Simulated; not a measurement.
# C3H8O4S at 3 levels of theory: results, times and hardware

C3H8O4S (SMILES COS(=O)(=O)CCO) has 16 atoms, and is taken here as neutral and with spin multiplicity 1. A run at the CCSD(T)/def2-SVP level (156 basis functions) took 64 s, on 4 threads of an Arm Neoverse V1. Every run below took under five minutes.

Neighbour distances include: S–O 1.46 to 1.64 Å, C–S 1.80 Å, C–O 1.40 to 1.44 Å, C–C 1.54 Å. Single points, computed with an electronic-structure code. Each run used 4 threads of an Arm Neoverse V1.

| Method | Basis | Energy (hartree) | Correlation energy (hartree) | Wall time | Notes |
| --- | --- | --- | --- | --- | --- |
| MP2 | def2-TZVPP (371 functions) | −817.04976 | −1.66378 | 12 s | 12 frozen orbitals |
| CCSD(T) | def2-SVP (156 functions) | −816.08486 | −1.40305 | 64 s | 12 frozen orbitals |

No cost ratio is given, since the runs differ in settings.

Another geometry was used too. Neighbour distances include: S–O 1.43 to 1.62 Å, C–S 1.80 Å, C–O 1.40 to 1.42 Å, C–C 1.52 Å. Single point, run with an electronic-structure code. Settings: def2-SVP (156 functions); no search from other starts. r²SCAN-D4 took 2.5 s on 4 threads of an Arm Neoverse V1. Result: energy −817.45147 hartree.

The CCSD(T)/def2-SVP run was launched with `dft run input.yaml --threads 4 --pin off --max-ram 7830MiB --events-out events.jsonl --progress --plain --runs-dir runs`.

Times are wall-clock times, each measured once on a shared host, where other jobs can slow it. The program was a development build of December 2026, and later builds may differ in speed. Unless noted, its times include a search for a lower state from other starts. Results belong to these settings; their convergence is not shown here.
